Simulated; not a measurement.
# What PBE and CCSD(T) cost for W3B3

W3B3 has 6 atoms, and is taken here as neutral and with spin multiplicity 2. A run at the CCSD(T)/def2-SVP level (138 basis functions) finished in 5.4 min, on 4 threads of an Arm Neoverse V1, building on an earlier run. Every run below took under ten minutes.

Neighbour distances: W–W 2.35 to 2.85 Å, W–B 2.01 to 2.32 Å, B–B 1.65 to 1.91 Å. Single points, run with an electronic-structure code. Settings: unrestricted; no search from other starts; core potential; started from an earlier run. Each run used 4 threads of an Arm Neoverse V1.

| Method | Basis | Energy (hartree) | Correlation energy (hartree) | Dipole (D) | Wall time | Notes |
| --- | --- | --- | --- | --- | --- | --- |
| PBE-D4 | def2-TZVP (213 functions) | −275.73855 | – | 3.75 | 9.0 s | also forces |
| r²SCAN-D4 | def2-TZVP (213 functions) | −275.74346 | – | – | 49 s |  |
| BHLYP-D4 | def2-TZVP (213 functions) | −275.14734 | – | – | 35 s |  |
| CAM-B3LYP-D4 | def2-TZVP (213 functions) | −275.36732 | – | – | 32 s |  |
| PBE0-D4 | def2-TZVP (213 functions) | −275.53741 | – | – | 18 s |  |
| PBE-QIDH | def2-TZVP (213 functions) | −275.18712 | – | – | 31 s | 3 frozen orbitals |
| MP2 | def2-TZVP (213 functions) | −274.46533 | −1.59686 | – | 19 s | 3 frozen orbitals |
| CCSD(T) | def2-SVP (138 functions) | −274.12355 | −1.38437 | – | 5.4 min | 3 frozen orbitals |

No ratio to PBE-D4/def2-TZVP is drawn for the higher levels, since the runs differ in settings. ⟨S²⟩ of the unrestricted determinant reaches 3.52, against 0.75 for a pure spin state. The T1 diagnostic reaches 0.097, so coupled cluster is less dependable here than usual.

The CCSD(T)/def2-SVP run was launched with `dft run in.yaml --threads 4 --pin off --events-out ev --progress --plain --max-ram 4787MiB`.

Times are wall-clock times, each measured once on a shared host, where other jobs can slow it. The times of the program are those of a development build of December 2026. The results hold for the settings shown, and need not be converged.
